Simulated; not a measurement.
# What PBE and HSE06 cost for Cs2Pt

The system is a crystal of composition Cs2Pt. A run at the HSE06 level (6 atoms, 6×6×2 k mesh) finished in 3.9 min, on 4 threads of an Arm Neoverse V1.

Cell: 6 atoms, space group P6_3/mmc, edges of 5.771, 5.771 and 7.915 Å, angles of 90°, 90° and 120°, 38.05 Å³ per atom. Single points with forces, stress and bands on a path, run with an electronic-structure code. Settings: no spin polarisation. Each run used 4 threads of an Arm Neoverse V1.

| Method | Basis | k mesh | Gap (eV) | Pressure (GPa) | Wall time |
| --- | --- | --- | --- | --- | --- |
| PBE | PAW, 420 eV | 6×6×4 | 1.81 | 0.7 | 9.0 s |
| r²SCAN | PAW, 500 eV | 6×6×4 | 2.08 | 0.0 | 9.4 s |
| HSE06 | PAW, 420 eV | 6×6×2 | 2.60 | 0.6 | 3.9 min |
| PBE0 | PAW, 420 eV | 6×6×2 | 3.25 | 0.6 | 3.9 min |

No ratio to PBE is drawn for r²SCAN, HSE06 or PBE0, since the runs differ in settings.

Starting cell: 6 atoms, space group P6_3/mmc, edges of 5.816, 5.816 and 8.247 Å, angles of 90°, 90° and 120°, 40.27 Å³ per atom. Relaxations of cell and atoms, run with an electronic-structure code. Settings: a 6×6×4 k mesh; no spin polarisation. Hardware for each run: 4 threads of an Arm Neoverse V1.

| Method | Basis | Relaxed volume (Å³/atom) | Gap (eV) | Wall time | Notes |
| --- | --- | --- | --- | --- | --- |
| LDA | PAW, 420 eV | 32.71 | 1.84 | 22 s |  |
| r²SCAN | PAW, 500 eV | 38.05 | 2.08 | 39 s | also fields on a grid |

No cost ratio is given, since the runs differ in settings.

The HSE06 run was launched with `dft run input.yaml --threads 4 --pin off --max-ram 5529MiB --backend cpu --events-out ev --progress --plain --runs-dir out`.

Each time is the wall time of a single run on a shared host, where other jobs can slow it. The program was a development build of December 2026, and later builds may differ in speed. Gaps are read on the k mesh, which can miss the band edges. The results hold for the settings shown, and need not be converged.
